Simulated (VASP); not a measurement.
# The cost of calculations on La2TiZnO6

The system is a crystal of composition La2TiZnO6. A run at the r²SCAN level (10 atoms, 4×4×4 k mesh) took 9.8 min in VASP, with 1 MPI rank on an Intel Xeon.

Cell: 10 atoms, space group R-3, edges of 5.591 Å, angles of 60.9°, 12.62 Å³ per atom. Single points with forces and stress, computed with VASP 6.6.1. Settings: a 4×4×4 k mesh; no spin polarisation.

| Method | Basis | Gap (eV) | Pressure (GPa) | Largest force (eV/Å) | Wall time | Hardware | Notes |
| --- | --- | --- | --- | --- | --- | --- | --- |
| PBEsol | PAW (La, O, Ti_sv, Zn), 600 eV | 3.04 | −6.7 | 0.066 | 6.0 min | 1 MPI rank, Intel Xeon Platinum 8481C (Sapphire Rapids) |  |
| r²SCAN | PAW (La, O, Ti_sv, Zn), 660 eV | 3.50 | −4.0 | 0.093 | 9.8 min | 1 MPI rank, Intel Xeon | also fields on a grid |

No cost ratio is given, since the runs differ in hardware and settings. The time of r²SCAN includes a first step with PBE, which took 2.9 min.

Each step of the r²SCAN run was launched with `mpirun -np 1 vasp_std > vasp.out`.

Times are wall-clock times, each measured once on a host shared with other jobs, which makes it rough. Gaps are read on the k mesh, which can miss the band edges. Results belong to these settings; their convergence is not shown here.
